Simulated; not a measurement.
# The cost of calculations on Al32SiN31

The system is a supercell of composition Al32SiN31 with a charge of +1 per cell. A run at the HSE06 level (64 atoms, 1×1×1 shifted k mesh) needed 13 s, on one NVIDIA GB200 GPU and 8 threads of an Arm Neoverse V2. Every run below took under a minute.

Cell: 64 atoms, edges of 8.755 Å, angles of 90°, 10.49 Å³ per atom. Single points with forces, populations and analysis of states, run with an electronic-structure code. Settings: a 1×1×1 shifted k mesh; spin-polarised; symmetry off.

| Method | Basis | Gap (eV) | Largest force (eV/Å) | Net moment (μB) | Wall time | Hardware |
| --- | --- | --- | --- | --- | --- | --- |
| LDA | PAW, 420 eV | 0.41 | 0.086 | 2.00 | 4.5 s | 1 × NVIDIA H100 + 2 threads, AMD EPYC 7R13 (Zen 3) |
| PBE | PAW, 420 eV | 0.58 | 0.075 | 2.00 | 6.4 s | 1 × NVIDIA H100 + 2 threads, AMD EPYC 7R13 (Zen 3) |
| r²SCAN | PAW, 500 eV | 0.93 | 0.142 | 2.00 | 9.1 s | 1 × NVIDIA H100 + 2 threads, AMD EPYC 7R13 (Zen 3) |
| HSE06 | PAW, 420 eV | 1.50 | 0.145 | 2.00 | 13 s | 1 × NVIDIA GB200 + 8 threads, Arm Neoverse V2 |
| PBE0 | PAW, 420 eV | 2.24 | 0.155 | 2.00 | 31 s | 1 × NVIDIA H100 + 2 threads, AMD EPYC 7R13 (Zen 3) |

No ratio to PBE is drawn for r²SCAN, HSE06 or PBE0, because of different hardware or settings or searches for a lower state. The gap is 0.92 eV wider with HSE06 than with PBE.

The HSE06 run was launched with `dft run in.yaml --threads 8 --pin off --max-ram 118750MiB --runs-dir r --events-out ev --progress --plain --backend cuda --devices 0, --max-vram 170GiB`.

Each time is the wall time of a single run on a host shared with other jobs, which makes it rough. Other jobs may have used the GPU too. The program was a development build of December 2026, and later builds may differ in speed. With spin, its times can include a search for a lower state. Gaps lie between the cell's highest filled and lowest empty level on the k mesh. The 1×1×1 mesh is coarse, and a denser one would cost more. Results belong to these settings; their convergence is not shown here.
